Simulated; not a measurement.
# The cost of calculations on C5H6N2O2

C5H6N2O2 (SMILES Cn1ccnc1OC=O) has 15 atoms, and is taken here as neutral and with spin multiplicity 1. A run at the r²SCAN-D4/def2-SVP level (156 basis functions) needed 2.3 s, on 4 threads of an Arm Neoverse V1. Every run below took under ten seconds.

Neighbour distances: C–O 1.19 to 1.37 Å, C–N 1.30 to 1.44 Å, C–C 1.36 Å, C–H 1.07 to 1.10 Å. Single points, computed with an electronic-structure code. Each one ran with 4 threads of an Arm Neoverse V1.

| Method | Basis | Energy (hartree) | Wall time | Notes |
| --- | --- | --- | --- | --- |
| r²SCAN-D4 | def2-SVP (156 functions) | −453.50574 | 2.3 s | no search from other starts |
| HF | STO-3G (51 functions) | −445.64098 | 0.26 s |  |

No ratio is drawn from the two times, since the runs differ in settings.

The r²SCAN-D4/def2-SVP run was launched with `dft run input.yaml --threads 4 --pin off --max-ram 7830MiB --events-out events.jsonl --progress --plain --runs-dir runs`.

Times are wall-clock times, each measured once on a shared host, where other jobs can slow it. The program was a development build of December 2026, and later builds may differ in speed. Unless noted, its times include a search for a lower state from other starts. The results hold for the settings shown, and need not be converged.
